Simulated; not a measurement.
# What HF and r²SCAN cost for TiH2S2Cl2

TiH2S2Cl2 has 7 atoms, and is taken here as neutral and with spin multiplicity 1. A run at the r²SCAN-D4/def2-SVP level (113 basis functions) finished in 1.7 s, on 2 threads of an Intel Xeon 6975P-C (Granite Rapids).

Neighbour distances: Ti–Cl 2.13 to 2.44 Å, Ti–S 2.14 to 2.29 Å, Cl–H 1.28 Å, S–H 1.33 Å. Single points, run with an electronic-structure code. Each run used 2 threads of an Intel Xeon 6975P-C (Granite Rapids).

| Method | Basis | Energy (hartree) | HOMO–LUMO gap (eV) | Wall time | Notes |
| --- | --- | --- | --- | --- | --- |
| r²SCAN-D4 | def2-SVP (113 functions) | −2566.84686 | 2.70 | 1.7 s | no search from other starts |
| HF | STO-3G (56 functions) | −2536.64413 | – | 0.38 s |  |

No cost ratio is given, since the runs differ in settings.

The r²SCAN-D4/def2-SVP run was launched with `dft run input.yaml --threads 2 --pin off --max-ram 5220MiB --events-out events.jsonl --progress --plain --runs-dir runs`.

Each time is the wall time of a single run on a shared host, where other jobs can slow it. The times of the program are those of a development build of December 2026. Unless noted, its times include a search for a lower state from other starts. Results belong to these settings; their convergence is not shown here.
